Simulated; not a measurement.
The cost of calculations on La2SnO5

The system is a crystal of composition La2SnO5. A run at the r²SCAN level (8 atoms, 10×10×10 k mesh) finished in 2.4 min, on 1 thread of an Arm Neoverse V1.

Starting cell: 8 atoms, space group I4mm, edges of 5.746 Å, angles of 120.9°, 120.9° and 88.4°, 16.53 Å³ per atom. Relaxation of cell and atoms, computed with an electronic-structure code. Settings: plane waves to 420 eV with PAW; a 3×3×3 k mesh; no spin polarisation. PBE took 76 s on 1 thread of an Arm Neoverse V1. Result: relaxed volume 20.26 Å³/atom, gap 2.49 eV.

Another cell: 8 atoms, space group I4mm, edges of 8.737 Å, angles of 153.8°, 153.8° and 37.3°, 16.19 Å³ per atom. Single point with forces and stress, computed with an electronic-structure code. Settings: plane waves to 500 eV with PAW; a 10×10×10 k mesh; no spin polarisation. r²SCAN took 2.4 min on 1 thread of an Arm Neoverse V1. Result: gap 1.22 eV, pressure −2.9 GPa, largest force 0.394 eV/Å.

The r²SCAN run was launched with:
    dft run input.yaml --threads 1 --pin off --max-ram 2560MiB --backend cpu --events-out ev --progress --plain --runs-dir out

Times are wall-clock times, each measured once on a shared host, where other jobs can slow it. The program was a development build of December 2026, and later builds may differ in speed. Gaps are read on the k mesh, which can miss the band edges. The results hold for the settings shown, and need not be converged.
